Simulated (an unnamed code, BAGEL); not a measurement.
# How long does r²SCAN take for C3H3FO?

C3H3FO (SMILES C=CC(=O)F) has 8 atoms, and is taken here as neutral and with spin multiplicity 3, which need not be its ground state. A run at the r²SCAN-D4/def2-SVP level (85 basis functions) took 1.2 s in the unnamed code, on 2 threads of an Intel Xeon 6975P-C (Granite Rapids).

Neighbour distances: C–F 1.37 Å, C–O 1.18 Å, C–C 1.33 to 1.46 Å, C–H 1.08 Å. Single point, run with the unnamed code. Settings: def2-SVP (85 functions); unrestricted; no search from other starts. r²SCAN-D4 took 1.2 s on 2 threads of an Intel Xeon 6975P-C (Granite Rapids). Result: energy −290.67177 hartree.

Neighbour distances: C–F 1.37 Å, C–O 1.18 Å, C–C 1.33 to 1.46 Å, C–H 1.08 Å. Single point, computed with BAGEL 1.2.2. Settings: def2-SVP (85 functions); unrestricted; density fitting with qzvpp-jkfit. HF took 4.2 s on 1 thread of an Intel Xeon Platinum 8259CL (Cascade Lake). Result: energy −289.30325 hartree, dipole 3.66 D.

The r²SCAN-D4 run was launched with `dft run input.yaml --threads 2 --pin off --max-ram 4350MiB --events-out events.jsonl --progress --plain --runs-dir runs`.

Times are wall-clock times, each measured once on a host shared with other jobs, which makes it rough. The unnamed code was a development build of December 2026, and later builds may differ in speed. The results hold for the settings shown, and need not be converged.
